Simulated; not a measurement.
# How long does CCSD(T) take for CH3AlFNS?

CH3AlFNS has 8 atoms, and is taken here as neutral and with spin multiplicity 1. A run at the CCSD(T)/def2-TZVPP level (219 basis functions) finished in 1.9 min, on 2 threads of an Arm Neoverse V2.

Neighbour distances include: Al–S 2.15 Å, Al–F 1.64 Å, C–S 1.86 Å, Al–N 1.75 Å. Single points, run with an electronic-structure code. Hardware for each run: 2 threads of an Arm Neoverse V2.

| Method | Basis | Energy (hartree) | Correlation energy (hartree) | HOMO–LUMO gap (eV) | Dipole (D) | Wall time | Notes |
| --- | --- | --- | --- | --- | --- | --- | --- |
| LDA | def2-TZVPP (219 functions) | −831.50859 | – | 4.24 | – | 1.6 s |  |
| revPBE-D4 | def2-TZVPP (219 functions) | −835.19257 | – | 4.37 | – | 2.7 s |  |
| B97M-V | def2-TZVPP (219 functions) | −835.15989 | – | 4.86 | – | 13 s |  |
| r²SCAN-D4 | def2-TZVPP (219 functions) | −835.22068 | – | 4.99 | 2.36 | 6.5 s | also forces |
| HSE06-D4 | def2-TZVPP (219 functions) | −834.89045 | – | 5.65 | – | 4.6 s |  |
| PBE0-D4 | def2-TZVPP (219 functions) | −834.91301 | – | 6.42 | – | 4.0 s |  |
| ωB97X-V | def2-TZVPP (219 functions) | −835.20114 | – | 10.75 | – | 11 s |  |
| B2PLYP | def2-TZVPP (219 functions) | −834.99522 | – | – | – | 7.0 s | 13 frozen orbitals |
| MP2 | def2-QZVPP (401 functions) | −834.15454 | −0.94021 | – | – | 21 s | 13 frozen orbitals |
| RPA@PBE | def2-TZVPP (219 functions) | −834.49699 | −1.36931 | – | – | 7.0 s | 13 frozen orbitals |
| CCSD(T) | def2-TZVPP (219 functions) | −834.11773 | −0.93097 | – | – | 1.9 min | 13 frozen orbitals |

At the same numerical settings on the same kind of machine, B2PLYP/def2-TZVPP took about 4.4 times as long as LDA/def2-TZVPP, RPA@PBE/def2-TZVPP about 4.4 times and CCSD(T)/def2-TZVPP about 70 times. No ratio to LDA/def2-TZVPP is drawn for r²SCAN-D4/def2-TZVPP or MP2/def2-QZVPP, since the runs differ in settings.

The CCSD(T)/def2-TZVPP run was launched with `dft run in.yaml --threads 2 --pin off --events-out ev --progress --plain --max-ram 4352MiB`.

Times are wall-clock times, each measured once on a host shared with other jobs, which makes it rough. The program was a development build of December 2026, and later builds may differ in speed. Unless noted, its times include a search for a lower state from other starts. Results belong to these settings; their convergence is not shown here.
